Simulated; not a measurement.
How long does CCSD(T) take for C2H6MoO4?

C2H6MoO4 has 13 atoms, and is taken here with a charge of +1 and with spin multiplicity 2. A run at the CCSD(T)/def2-TZVPP level (326 basis functions) took 3.9 min, on one NVIDIA H100 GPU and 2 threads of an AMD EPYC 7R13 (Zen 3). Every run below took under five minutes.

Neighbour distances: Mo–O 1.68 to 1.85 Å, C–O 1.41 Å, C–H 1.09 Å. Single points, computed with an electronic-structure code. Settings: unrestricted; core potential. Each one ran with one NVIDIA H100 GPU and 2 threads of an AMD EPYC 7R13 (Zen 3).

Method     Basis                       Energy (hartree)  Correlation energy (hartree)  Wall time  Notes
PBE-D4     def2-TZVPP (326 functions)  −448.53815        –                             20 s
r²SCAN-D4  def2-TZVPP (326 functions)  −448.74743        –                             35 s
B3LYP-D4   def2-TZVPP (326 functions)  −448.91296        –                             20 s
PBE0-D4    def2-TZVPP (326 functions)  −448.43805        –                             22 s
ωB97M-V    def2-TZVPP (326 functions)  −448.61425        –                             23 s
B2PLYP     def2-TZVPP (326 functions)  −448.51794        –                             39 s       6 frozen orbitals
MP2        def2-QZVPP (603 functions)  −448.05549        −1.92704                      64 s       6 frozen orbitals
CCSD(T)    def2-TZVPP (326 functions)  −448.00134        −1.89647                      3.9 min    6 frozen orbitals

No ratio to PBE-D4/def2-TZVPP is drawn for the higher levels, because of different settings or searches for a lower state. ⟨S²⟩ of the unrestricted determinant reaches 1.16, against 0.75 for a pure spin state.

The CCSD(T)/def2-TZVPP run was launched with:
    dft run in.yaml --threads 2 --pin off --events-out ev --progress --plain --max-ram 32768MiB --backend cuda --devices 0, --max-vram 18GiB

Times are wall-clock times, each measured once on a host shared with other jobs, which makes it rough. Other jobs may have used the GPU too. The times of the program are those of a development build of December 2026. Unless noted, its times include a search for a lower state from other starts. The results hold for the settings shown, and need not be converged.
